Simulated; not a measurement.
# What SVWN5 and PBE0 cost for C2H9BS

C2H9BS has 13 atoms, and is taken here with a charge of −1 and with spin multiplicity 2. A run at the PBE0/def2-TZVPD level (238 basis functions) finished in 7.2 s, on 2 threads of an Arm Neoverse V2.

Neighbour distances include: B–S 2.12 Å, B–C 1.60 Å, S–H 1.35 Å, C–H 1.10 Å. Single point, computed with an electronic-structure code. Settings: def2-TZVPD (238 functions); unrestricted; no search from other starts. PBE0 took 7.2 s on 2 threads of an Arm Neoverse V2. Result: energy −504.42044 hartree.

Another geometry was used too. Neighbour distances include: B–S 2.08 Å, B–C 1.60 Å, S–H 1.34 to 1.35 Å, C–H 1.09 to 1.10 Å. Single point, computed with an electronic-structure code. Settings: cc-pVTZ-DK (250 functions); unrestricted. SVWN5 took 4.3 s on 4 threads of an Arm Neoverse V2. Result: energy −503.33819 hartree.

The PBE0/def2-TZVPD run was launched with `dft run input.yaml --threads 2 --pin off --max-ram 4350MiB --events-out events.jsonl --progress --plain --runs-dir runs`.

Times are wall-clock times, each measured once on a host shared with other jobs, which makes it rough. The times of the program are those of a development build of December 2026. Unless noted, its times include a search for a lower state from other starts. The results hold for the settings shown, and need not be converged.
